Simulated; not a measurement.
# C6H10 at 2 levels of theory: results, times and hardware

C6H10 (SMILES CC(C)=C1CC1) has 16 atoms, and is taken here as neutral and with spin multiplicity 1. A run at the r²SCAN-D4/def2-SVP level (134 basis functions) needed 1.4 s, on 4 threads of an Arm Neoverse V1. Every run below took under ten seconds.

Neighbour distances: C–C 1.31 to 1.52 Å, C–H 1.08 to 1.09 Å. Single points, computed with an electronic-structure code. Each run used 4 threads of an Arm Neoverse V1.

| Method | Basis | Energy (hartree) | Wall time | Notes |
| --- | --- | --- | --- | --- |
| r²SCAN-D4 | def2-SVP (134 functions) | −234.27809 | 1.4 s | no search from other starts |
| HF | STO-3G (40 functions) | −230.18125 | 0.12 s |  |

No ratio is drawn from the two times, since the runs differ in settings.

The r²SCAN-D4/def2-SVP run was launched with `dft run input.yaml --threads 4 --pin off --max-ram 8700MiB --events-out events.jsonl --progress --plain --runs-dir runs`.

Times are wall-clock times, each measured once on a shared host, where other jobs can slow it. The program was a development build of December 2026, and later builds may differ in speed. Unless noted, its times include a search for a lower state from other starts. Results belong to these settings; their convergence is not shown here.
